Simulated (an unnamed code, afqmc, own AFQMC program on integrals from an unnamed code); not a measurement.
# CH4BrClOSn: results and run times by method

CH4BrClOSn has 9 atoms, and is taken here as neutral and with spin multiplicity 1. A run at the CCSD(T)/def2-QZVPP level (475 basis functions) needed 42 s in the unnamed code, on one NVIDIA H100 GPU and 1 thread of an AMD EPYC 7R13 (Zen 3).

Neighbour distances include: Sn–Br 2.48 Å, Sn–Cl 2.34 Å, Sn–O 1.96 Å, C–O 1.40 Å. Single points, run with the unnamed code. Settings: core potential. Each one ran with one NVIDIA H100 GPU and 1 thread of an AMD EPYC 7R13 (Zen 3).

| Method | Basis | Energy (hartree) | Correlation energy (hartree) | Wall time | Notes |
| --- | --- | --- | --- | --- | --- |
| PBE | def2-TZVP (221 functions) | −3363.83422 | – | 11 s | unrestricted |
| r²SCAN | def2-TZVP (221 functions) | −3364.52466 | – | 11 s | unrestricted |
| HF | def2-SVP (124 functions) | −3359.86183 | – | 1.9 s | unrestricted |
| B3LYP | def2-TZVP (221 functions) | −3364.66582 | – | 11 s | unrestricted |
| PBE0 | def2-TZVP (221 functions) | −3363.97471 | – | 11 s | unrestricted |
| ωB97M-V | def2-TZVP (221 functions) | −3364.28764 | – | 15 s | unrestricted |
| B2PLYP | def2-TZVP (221 functions) | −3363.63331 | – | 15 s | 30 frozen orbitals; unrestricted |
| CCSD(T) | def2-TZVPP (258 functions) | −3361.43798 | −0.95014 | 4.9 s | 30 frozen orbitals |
| CCSD(T) | def2-QZVPP (475 functions) | −3361.58420 | −1.02554 | 42 s | 30 frozen orbitals |

No ratio to PBE/def2-TZVP is drawn for the higher levels, because of different settings or searches for a lower state. A busy host probably lengthened several of these runs.

The geometry is the same as above. Single point, computed with afqmc (an in-house AFQMC program). Settings: def2-SVP (124 functions); 32 correlated electrons; integrals made beforehand. AFQMC/CISD (phaseless, with the CISD trial state; statistical error 0.28 millihartree) result: energy −3360.59116 hartree.

The CCSD(T)/def2-QZVPP run was launched with `dft run in.yaml --threads 1 --pin off --events-out ev --progress --plain --max-ram 16896MiB --backend cuda --devices 0, --max-vram 18GiB`.

Times are wall-clock times, each measured once on a host shared with other jobs, which makes it rough. Other jobs may have used the GPU too. The unnamed code was a development build of December 2026, and later builds may differ in speed. Unless noted, its times include a search for a lower state from other starts. Results belong to these settings; their convergence is not shown here.
